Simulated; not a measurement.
# BBr at 10 levels of theory: results, times and hardware

BBr has 2 atoms, and is taken here with a charge of +1 and with spin multiplicity 4, which need not be its ground state. A run at the CCSD(T)/def2-QZVPP level (146 basis functions) finished in 2.4 min, on 1 thread of an Arm Neoverse V1. Every run below took under five minutes.

Neighbour distances: B–Br 1.85 Å. Single points, run with an electronic-structure code. Settings: def2-QZVPP (146 functions). Hardware for each run: 1 thread of an Arm Neoverse V1.

| Method | Energy (hartree) | Correlation energy (hartree) | Wall time | Notes |
| --- | --- | --- | --- | --- |
| BLYP | −2598.49484 | – | 13 s | unrestricted |
| PBE | −2598.04810 | – | 15 s | unrestricted |
| B97M-V | −2598.01587 | – | 64 s | unrestricted |
| r²SCAN | −2598.44783 | – | 41 s | unrestricted |
| HF | −2596.65352 | – | 15 s | unrestricted |
| B3LYP | −2598.50125 | – | 15 s | unrestricted |
| PBE0 | −2598.14161 | – | 15 s | unrestricted |
| ωB97M-V | −2598.30997 | – | 60 s | unrestricted |
| B2PLYP | −2598.03220 | – | 13 s | 15 frozen orbitals; unrestricted |
| CCSD(T) | −2596.86223 | −0.21516 | 2.4 min | 15 frozen orbitals; restricted open-shell |

No ratio to PBE is drawn for the higher levels, because of different settings or searches for a lower state.

The CCSD(T) run was launched with `dft run in.yaml --threads 1 --pin off --events-out ev --progress --plain --max-ram 2393MiB`.

Times are wall-clock times, each measured once on a host shared with other jobs, which makes it rough. The times of the program are those of a development build of December 2026. Unless noted, its times include a search for a lower state from other starts. Results belong to these settings; their convergence is not shown here.
